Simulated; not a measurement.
# The cost of calculations on Li6Si2

Li6Si2 has 8 atoms, and is taken here as neutral and with spin multiplicity 3, which need not be its ground state. A run at the PBE0-D4/def2-TZVP level (158 basis functions) finished in 12 s, on 4 threads of an AMD EPYC 7B13 (Zen 3). Every run below took under a minute.

Neighbour distances: Si–Si 2.27 Å, Li–Si 2.51 to 2.75 Å, Li–Li 2.88 Å. No bond of normal length joins Li and Li5Si2, which come within 3.25 Å. Single points, computed with an electronic-structure code. Settings: def2-TZVP (158 functions); unrestricted; no search from other starts. Each one ran with 4 threads of an AMD EPYC 7B13 (Zen 3).

| Method | Energy (hartree) | Wall time | Notes |
| --- | --- | --- | --- |
| PBE-D4 | −623.70707 | 4.6 s | started from an earlier run |
| r²SCAN-D4 | −624.04395 | 15 s | started from an earlier run |
| PBE0-D4 | −623.77644 | 12 s |  |

No ratio to PBE-D4 is drawn for r²SCAN-D4 or PBE0-D4, because of different settings or a start from an earlier run. ⟨S²⟩ of the unrestricted determinant reaches 2.19, against 2.00 for a pure spin state.

The PBE0-D4 run was launched with `dft run in.yaml --threads 4 --pin off --events-out ev --progress --plain --max-ram 3916MiB`.

Each time is the wall time of a single run on a shared host, where other jobs can slow it. The program was a development build of December 2026, and later builds may differ in speed. The results hold for the settings shown, and need not be converged.
